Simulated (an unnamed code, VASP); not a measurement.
B32P33: results and run times by method

The system is a supercell of composition B32P33 with a charge of −1 per cell.

Cell: 65 atoms, edges of 9.040 Å, angles of 90°, 11.37 Å³ per atom. Single points with forces and populations, run with the unnamed code. Settings: no spin polarisation. Hardware for each run: one NVIDIA H100 GPU and 2 threads of an AMD EPYC 7R13 (Zen 3).

Method  Basis        k mesh         Gap (eV)  Largest force (eV/Å)  Wall time  Notes
PBE     PAW, 420 eV  1×1×1 shifted  1.24      0.076                 13 s       symmetry off; also analysis of states
PBEsol  PAW, 420 eV  2×2×2 shifted  0.96      0.530                 16 s
r²SCAN  PAW, 500 eV  1×1×1 shifted  1.42      0.444                 19 s       symmetry off; also fields on a grid and analysis of states

No ratio to PBE is drawn for r²SCAN, since the runs differ in settings.

Cell: 65 atoms, edges of 9.040 Å, angles of 90°, 11.37 Å³ per atom. Its atoms' positions may differ from those above. Single points with forces and stress, run with VASP 6.6.1. Settings: plane waves to 420 eV with PAW (B, P); a 1×1×1 k mesh; no spin polarisation. Each run used 1 MPI rank on an Intel Xeon.

Method  Largest force (eV/Å)  Notes
PBEsol  0.731                 also fields on a grid
HSE06   0.645                 PRECFOCK = Fast

The forces show that the atoms are well away from equilibrium.

Each step of the HSE06 run was launched with:
    mpirun -np 1 vasp_gam > vasp.out

Times are wall-clock times, each measured once on a shared host, where other jobs can slow it. Other jobs may have used the GPU too. The times of the unnamed code are those of a development build of December 2026. Gaps lie between the cell's highest filled and lowest empty level on the k mesh. The results hold for the settings shown, and need not be converged.
